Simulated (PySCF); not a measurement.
# How long does PBE0 take for C7H6Cl2?

C7H6Cl2 (SMILES C=C1C=C(C(Cl)Cl)C1=C) has 15 atoms, and is taken here as neutral and with spin multiplicity 1. An NMR calculation at the PBE0/pcSseg-1 level (197 basis functions) took 28 s in PySCF, on 1 thread of an Arm Neoverse V2. Every run below took under a minute.

Neighbour distances: C–Cl 1.78 to 1.80 Å, C–C 1.32 to 1.50 Å, C–H 1.07 to 1.09 Å. NMR calculations, run with PySCF 2.14.0 (with in-house routines). Settings: density fitting. Hardware for each run: 1 thread of an Arm Neoverse V2.

| Method | Basis | Mean C shielding (ppm) | Mean H shielding (ppm) | HOMO–LUMO gap (eV) | Wall time | Notes |
| --- | --- | --- | --- | --- | --- | --- |
| KT3 | 6-31G* (146 functions) | 82.3 | 27.20 | 3.56 | 30 s | also field gradients and a triplet excitation |
| PBE0 | pcSseg-1 (197 functions) | 57.5 | 25.90 | 5.44 | 28 s | also field gradients |
| X3LYP | pcSseg-1 (197 functions) | 51.9 | 26.09 | 5.17 | 25 s |  |

No ratio to KT3/6-31G* is drawn for PBE0/pcSseg-1 or X3LYP/pcSseg-1, since the runs differ in settings.

Times are wall-clock times, each measured once on a shared host, where other jobs can slow it. Results belong to these settings; their convergence is not shown here.
